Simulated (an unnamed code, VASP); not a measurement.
Ga16Sb9As7 at 2 levels of theory: results, times and hardware

The system is a periodic cell of composition Ga16Sb9As7. A run at the HSE06 level (64 atoms, 1×1×1 k mesh) needed 88 s in the unnamed code, on one NVIDIA GB300 GPU and 8 threads of an Arm Neoverse V2.

Cell: 64 atoms, space group P1, edges of 11.851 Å, angles of 90°, 26.00 Å³ per atom. Single point with forces, populations and analysis of states, run with the unnamed code. Settings: plane waves to 420 eV with PAW; a 1×1×1 k mesh; no spin polarisation. HSE06 took 88 s on one NVIDIA GB300 GPU and 8 threads of an Arm Neoverse V2. Result: gap 0.77 eV, largest force 0.057 eV/Å.

The cell is the same as above. Single point with forces, stress and fields on a grid, run with VASP 6.6.1. Settings: plane waves to 520 eV with PAW (As, Ga_d, Sb); a 1×1×1 shifted k mesh; no spin polarisation; PBEsol with 1 MPI rank on an Intel Xeon. Result: gap 0.96 eV, pressure 0.1 GPa, largest force 0.036 eV/Å.

The HSE06 run was launched with:
    dft run in.yaml --threads 8 --pin off --max-ram 118750MiB --runs-dir r --events-out ev --progress --plain --backend cuda --devices 0,

Times are wall-clock times, each measured once on a shared host, where other jobs can slow it. Other jobs may have used the GPU too. The unnamed code was a development build of December 2026, and later builds may differ in speed. Gaps are read on the k mesh, which can miss the band edges. The results hold for the settings shown, and need not be converged.
